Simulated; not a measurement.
# Sc5 at 6 levels of theory: results, times and hardware

Sc5 has 5 atoms, and is taken here as neutral and with spin multiplicity 4, which need not be its ground state. A run at the MP2/def2-TZVP level (225 basis functions) took 3.6 min, on 4 threads of an Arm Neoverse N1, building on an earlier run. Every run below took under five minutes.

Neighbour distances: Sc–Sc 2.84 to 3.00 Å. Single points, computed with an electronic-structure code. Settings: unrestricted; no search from other starts. Hardware for each run: 4 threads of an Arm Neoverse N1.
- PBE-D4 (def2-TZVP, 225 functions; started from an earlier run): 76 s; energy −3802.26893 hartree
- r²SCAN-D4 (def2-TZVP, 225 functions; started from an earlier run): 3.2 min; energy −3803.15579 hartree
- HF (STO-3G, 90 functions): 13 s; energy −3760.49500 hartree
- PBE0-D4 (def2-TZVP, 225 functions; started from an earlier run): 71 s; energy −3802.35554 hartree
- r²SCAN0-D4 (def2-TZVP, 225 functions; started from an earlier run): 3.3 min; energy −3803.04062 hartree
- MP2 (def2-TZVP, 225 functions; 25 frozen orbitals; started from an earlier run): 3.6 min; energy −3799.82758 hartree, correlation energy −1.24886 hartree

No ratio to PBE-D4/def2-TZVP is drawn for the higher levels, because of a start from an earlier run. ⟨S²⟩ of the unrestricted determinant reaches 7.56, against 3.75 for a pure spin state.

The MP2/def2-TZVP run was launched with `dft run in.yaml --threads 4 --pin off --events-out ev --progress --plain --max-ram 4787MiB`.

Times are wall-clock times, each measured once on a shared host, where other jobs can slow it. The times of the program are those of a development build of December 2026. The results hold for the settings shown, and need not be converged.
